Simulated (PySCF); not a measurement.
# Timings for Si2PNH7: PBE0 and HSE06

Si2PNH7 (SMILES [SiH3][N-][SiH2]P) has 11 atoms, and is taken here with a charge of −1 and with spin multiplicity 1. An NMR calculation at the HSE06/pcSseg-1 level (124 basis functions) finished in 21 s in PySCF, on 1 thread of an Arm Neoverse V1. Every run below took under a minute.

Neighbour distances: Si–P 2.30 Å, Si–N 1.66 to 1.68 Å, P–H 1.37 Å, Si–H 1.48 to 1.49 Å. NMR calculations with field gradients, run with PySCF 2.14.0 (with in-house routines). Settings: pcSseg-1 (124 functions); density fitting. Each run used 1 thread of an Arm Neoverse V1.

| Method | Mean H shielding (ppm) | HOMO–LUMO gap (eV) | Wall time |
| --- | --- | --- | --- |
| HSE06 | 27.72 | 5.73 | 21 s |
| PBE0 | 27.72 | 6.51 | 9.9 s |

No cost ratio is given, since the runs differ in settings.

Each time is the wall time of a single run on a host shared with other jobs, which makes it rough. The results hold for the settings shown, and need not be converged.
